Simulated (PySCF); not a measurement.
# C2H5BF2OS: results and run times by method

C2H5BF2OS (SMILES CSBOC(F)F) has 12 atoms, and is taken here as neutral and with spin multiplicity 1. An NMR calculation at the PBE0/pcSseg-1 level (151 basis functions) needed 13 s in PySCF, on 1 thread of an Arm Neoverse V1. Every run below took under a minute.

Neighbour distances include: C–S 1.82 Å, B–S 1.78 Å, C–F 1.34 Å, C–O 1.36 Å. NMR calculations, run with PySCF 2.14.0 (with in-house routines). Settings: pcSseg-1 (151 functions); density fitting. Each one ran with 1 thread of an Arm Neoverse V1.
- LDA: 16 s; mean C shielding 108.5 ppm, mean H shielding 27.06 ppm, HOMO–LUMO gap 4.95 eV
- B97-D: 19 s; mean C shielding 109.5 ppm, mean H shielding 27.72 ppm, HOMO–LUMO gap 5.19 eV
- BHandHLYP: 13 s; mean C shielding 118.1 ppm, mean H shielding 27.88 ppm, HOMO–LUMO gap 9.22 eV
- PBE0: 13 s; mean C shielding 116.3 ppm, mean H shielding 27.62 ppm, HOMO–LUMO gap 7.17 eV
- mPW1PW91: 13 s; mean C shielding 115.3 ppm, mean H shielding 27.68 ppm, HOMO–LUMO gap 7.19 eV

With matching settings and hardware, PBE0 took about 0.81 times as long as LDA. A ratio under one can come from fewer iterations or a quieter host.

Each time is the wall time of a single run on a shared host, where other jobs can slow it. The results hold for the settings shown, and need not be converged.
